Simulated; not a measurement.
# Timings for CH4GaO: r²SCAN, CCSD(T) and more

CH4GaO (SMILES [H][O+]=[Ga-2][CH3]) has 7 atoms, and is taken here with a charge of −1 and with spin multiplicity 1. A run at the CCSD(T)/def2-SVPD level (113 basis functions) took 9.3 s, on 2 threads of an Intel Xeon at 2.7 GHz.

Neighbour distances: Ga–O 1.92 Å, Ga–C 2.11 Å, O–H 0.96 Å, C–H 1.10 to 1.11 Å. Single points, run with an electronic-structure code. Hardware for each run: 2 threads of an Intel Xeon at 2.7 GHz.

| Method | Basis | Energy (hartree) | Correlation energy (hartree) | HOMO–LUMO gap (eV) | Wall time | Notes |
| --- | --- | --- | --- | --- | --- | --- |
| PBE0 | def2-TZVPD (167 functions) | −2040.29742 | – | 3.83 | 3.6 s | also forces |
| MP2 | def2-TZVPPD (199 functions) | −2039.04564 | −0.67236 | – | 4.8 s | 11 frozen orbitals |
| CCSD(T) | def2-SVPD (113 functions) | −2038.61682 | −0.62426 | – | 9.3 s | 11 frozen orbitals |

No ratio to PBE0/def2-TZVPD is drawn for MP2/def2-TZVPPD or CCSD(T)/def2-SVPD, since the runs differ in settings. The highest filled level lies above zero in at least one run, where the extra charge is then held only by the finite basis.

Another geometry was used too. Neighbour distances: Ga–O 1.84 Å, Ga–C 2.31 Å, O–H 0.96 Å, C–H 1.11 Å. Single point, run with an electronic-structure code. Settings: def2-SVPD (113 functions); no search from other starts. r²SCAN-D4 took 1.4 s on 2 threads of an Intel Xeon at 2.7 GHz. Result: energy −2040.21891 hartree.

The CCSD(T)/def2-SVPD run was launched with `dft run input.yaml --threads 2 --pin off --max-ram 4350MiB --events-out events.jsonl --progress --plain --runs-dir runs`.

Times are wall-clock times, each measured once on a host shared with other jobs, which makes it rough. The times of the program are those of a development build of December 2026. Unless noted, its times include a search for a lower state from other starts. The results hold for the settings shown, and need not be converged.
